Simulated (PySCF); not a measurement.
The cost of calculations on C4H4F2OS

C4H4F2OS has 12 atoms, and is taken here as neutral and with spin multiplicity 1. An NMR calculation at the PBE0/pcSseg-1 level (163 basis functions) needed 45 s in PySCF, on 1 thread of an Arm Neoverse N1. Every run below took under five minutes.

Neighbour distances include: C–S 1.79 to 1.90 Å, C–F 1.41 to 1.45 Å, C–O 1.31 Å, C–C 1.39 to 1.58 Å. No bond of normal length joins C4H3F2OS and H, which come within 1.55 Å. TDDFT calculation with polarisability and fields on a grid, run with PySCF 2.14.0 (with in-house routines). Settings: def2-SVPD (208 functions); density fitting. ωB97X-D (5 singlets and 2 triplets) took 73 s on 1 thread of an Arm Neoverse N1. Result: lowest singlet excitation 3.39 eV, HOMO–LUMO gap 8.22 eV.

The geometry is the same as above. NMR calculation with field gradients and fields on a grid, run with PySCF 2.14.0 (with in-house routines). Settings: pcSseg-1 (163 functions); density fitting. PBE0 took 45 s on 1 thread of an Arm Neoverse N1. Result: mean C shielding 6.1 ppm, mean H shielding 22.23 ppm, HOMO–LUMO gap 4.65 eV.

Times are wall-clock times, each measured once on a host shared with other jobs, which makes it rough. Results belong to these settings; their convergence is not shown here.
